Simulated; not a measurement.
# What HF and r²SCAN cost for C3H2OZn

C3H2OZn has 7 atoms, and is taken here as neutral and with spin multiplicity 1. A run at the r²SCAN-D4/def2-SVP level (97 basis functions) took 5.4 s, on 1 thread of an Intel Xeon at 2.5 GHz (Skylake/Cascade Lake). Every run below took under ten seconds.

Neighbour distances: Zn–C 2.32 Å, C–O 1.19 Å, C–C 1.29 to 1.32 Å, C–H 1.08 Å. Single points, run with an electronic-structure code. Each run used 1 thread of an Intel Xeon at 2.5 GHz (Skylake/Cascade Lake).
- r²SCAN-D4 (def2-SVP, 97 functions; no search from other starts): 5.4 s; energy −1969.51241 hartree
- HF (STO-3G, 40 functions): 5.1 s; energy −1944.22554 hartree

No ratio is drawn from the two times, since the runs differ in settings.

The r²SCAN-D4/def2-SVP run was launched with `dft run input.yaml --threads 1 --pin off --max-ram 2610MiB --events-out events.jsonl --progress --plain --runs-dir runs`.

Each time is the wall time of a single run on a shared host, where other jobs can slow it. The program was a development build of December 2026, and later builds may differ in speed. Unless noted, its times include a search for a lower state from other starts. Results belong to these settings; their convergence is not shown here.
